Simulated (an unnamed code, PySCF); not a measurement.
# Timings for C2H8BNSi2: r²SCAN, CCSD(T) and more

C2H8BNSi2 (SMILES B1C=C[SiH2][SiH2]N1) has 14 atoms, and is taken here as neutral and with spin multiplicity 1. A run at the CCSD(T)/def2-SVP level (132 basis functions) needed 11 s in the unnamed code, on 4 threads of an Arm Neoverse V1.

Neighbour distances include: Si–Si 2.36 Å, Si–N 1.78 Å, Si–C 1.90 Å, C–C 1.36 Å. Single points, computed with the unnamed code. Each run used 4 threads of an Arm Neoverse V1.
- MP2 (def2-TZVPP, 320 functions; 14 frozen orbitals): 7.2 s; energy −738.35438 hartree, correlation energy −0.86609 hartree
- CCSD(T) (def2-SVP, 132 functions; 14 frozen orbitals): 11 s; energy −737.90562 hartree, correlation energy −0.80144 hartree

No cost ratio is given, since the runs differ in settings.

Another geometry was used too. Neighbour distances include: Si–Si 2.29 Å, Si–N 1.75 Å, Si–C 1.88 Å, B–N 1.40 Å. NMR calculation with field gradients, computed with PySCF 2.14.0 (with in-house routines). Settings: pcSseg-1 (156 functions); density fitting; PBE0. Result: mean C shielding 32.0 ppm, mean H shielding 26.34 ppm, HOMO–LUMO gap 6.18 eV.

Another geometry was used too. Neighbour distances include: Si–Si 2.32 Å, Si–N 1.76 Å, Si–C 1.90 Å, C–C 1.34 Å. Single point, run with the unnamed code. Settings: def2-SVP (132 functions); no search from other starts. r²SCAN-D4 took 1.8 s on 4 threads of an Arm Neoverse V1. Result: energy −739.16482 hartree.

The CCSD(T)/def2-SVP run was launched with `dft run input.yaml --threads 4 --pin off --max-ram 7830MiB --events-out events.jsonl --progress --plain --runs-dir runs`.

Each time is the wall time of a single run on a shared host, where other jobs can slow it. The unnamed code was a development build of December 2026, and later builds may differ in speed. Unless noted, its times include a search for a lower state from other starts. The results hold for the settings shown, and need not be converged.
